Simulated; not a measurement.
# What PBE and r²SCAN cost for Ru4B

The system is a crystal of composition Ru4B. A run at the r²SCAN level (5 atoms, 12×12×12 k mesh) finished in 31 s, on 1 thread of an Intel Xeon 6975P-C (Granite Rapids). Every run below took under five minutes.

Cell: 5 atoms, space group I4/m, edges of 4.920 Å, angles of 94.4°, 94.4° and 147.7°, 12.22 Å³ per atom. Single points with forces and stress, computed with an electronic-structure code. Settings: a 12×12×12 k mesh; no spin polarisation. Each run used 1 thread of an Intel Xeon 6975P-C (Granite Rapids).

| Method | Basis | Gap (eV) | Pressure (GPa) | Largest force (eV/Å) | Wall time | Notes |
| --- | --- | --- | --- | --- | --- | --- |
| PBE | PAW, 420 eV | none | 0.0 | 0.001 | 73 s | also bands on a path, DOS, Bader charges, populations and fields on a grid |
| r²SCAN | PAW, 500 eV | none | −5.8 | 0.055 | 31 s |  |

No ratio is drawn from the two times, since the runs differ in settings.

The r²SCAN run was launched with `dft run input.yaml --threads 1 --pin off --max-ram 2560MiB --backend cpu --events-out ev --progress --plain --runs-dir out`.

Each time is the wall time of a single run on a host shared with other jobs, which makes it rough. The times of the program are those of a development build of December 2026. The results hold for the settings shown, and need not be converged.
